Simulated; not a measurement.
# Timings for AlGeNH5OF: HF and r²SCAN

AlGeNH5OF has 10 atoms, and is taken here as neutral and with spin multiplicity 1. A run at the r²SCAN-D4/def2-SVP level (117 basis functions) needed 2.5 s, on 2 threads of an Arm Neoverse V1.

Neighbour distances include: Al–Ge 2.59 Å, Ge–O 1.75 Å, Al–F 1.65 Å, Al–N 1.80 Å. Single points, computed with an electronic-structure code. Each one ran with 2 threads of an Arm Neoverse V1.

| Method | Basis | Energy (hartree) | Wall time | Notes |
| --- | --- | --- | --- | --- |
| r²SCAN-D4 | def2-SVP (117 functions) | −2551.71269 | 2.5 s | no search from other starts |
| HF | STO-3G (47 functions) | −2519.33409 | 0.28 s |  |

No cost ratio is given, since the runs differ in settings.

The r²SCAN-D4/def2-SVP run was launched with `dft run input.yaml --threads 2 --pin off --max-ram 4350MiB --events-out events.jsonl --progress --plain --runs-dir runs`.

Times are wall-clock times, each measured once on a shared host, where other jobs can slow it. The program was a development build of December 2026, and later builds may differ in speed. Unless noted, its times include a search for a lower state from other starts. Results belong to these settings; their convergence is not shown here.
